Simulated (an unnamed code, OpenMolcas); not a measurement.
# What PBE and CCSD(T) cost for C2H7Ga

C2H7Ga has 10 atoms, and is taken here with a charge of +1 and with spin multiplicity 2. A run at the CCSD(T)/def2-SVP level (95 basis functions) needed 2.4 min in the unnamed code, on 1 thread of an Arm Neoverse V1.

Neighbour distances: Ga–C 1.97 Å, Ga–H 1.58 Å, C–H 1.09 to 1.10 Å. Single points, run with the unnamed code. Settings: def2-SVP (95 functions); unrestricted. Hardware for each run: 1 thread of an Arm Neoverse V1.

| Method | Energy (hartree) | Correlation energy (hartree) | Wall time | Notes |
| --- | --- | --- | --- | --- |
| PBE | −2004.19163 | – | 22 s |  |
| revPBE | −2004.44594 | – | 21 s |  |
| r²SCAN | −2004.54540 | – | 59 s |  |
| HF | −2002.40773 | – | 18 s |  |
| B3LYP | −2004.65989 | – | 27 s |  |
| HSE06 | −2004.24305 | – | 32 s |  |
| PBE0 | −2004.24865 | – | 32 s |  |
| PBE-QIDH | −2003.86614 | – | 38 s | 11 frozen orbitals |
| MP2 | −2002.89340 | −0.48567 | 15 s | 11 frozen orbitals |
| RPA@PBE0 | −2003.12383 | −0.73831 | 58 s | 11 frozen orbitals |
| CCSD(T) | −2002.94596 | −0.53824 | 2.4 min | 11 frozen orbitals |

No ratio to PBE is drawn for the higher levels, because of different settings or searches for a lower state. MP2 gives 90 % of the correlation energy of CCSD(T).

The geometry is the same as above. Single points, run with OpenMolcas 26.06. Settings: def2-SVP (95 functions); unrestricted. Each run used 1 thread of an Intel Xeon 6975P-C (Granite Rapids).

| Method | Energy (hartree) |
| --- | --- |
| PBE | −2004.19163 |
| r²SCAN | −2004.54532 |
| HF | −2002.38814 |
| B3LYP | −2004.65989 |

The CCSD(T) run was launched with `dft run job.yaml --threads 1 --pin off --max-ram 3480MiB --events-out events.jsonl --progress --plain --runs-dir runs`.

Each time is the wall time of a single run on a shared host, where other jobs can slow it. The unnamed code was a development build of December 2026, and later builds may differ in speed. Unless noted, its times include a search for a lower state from other starts. The results hold for the settings shown, and need not be converged.
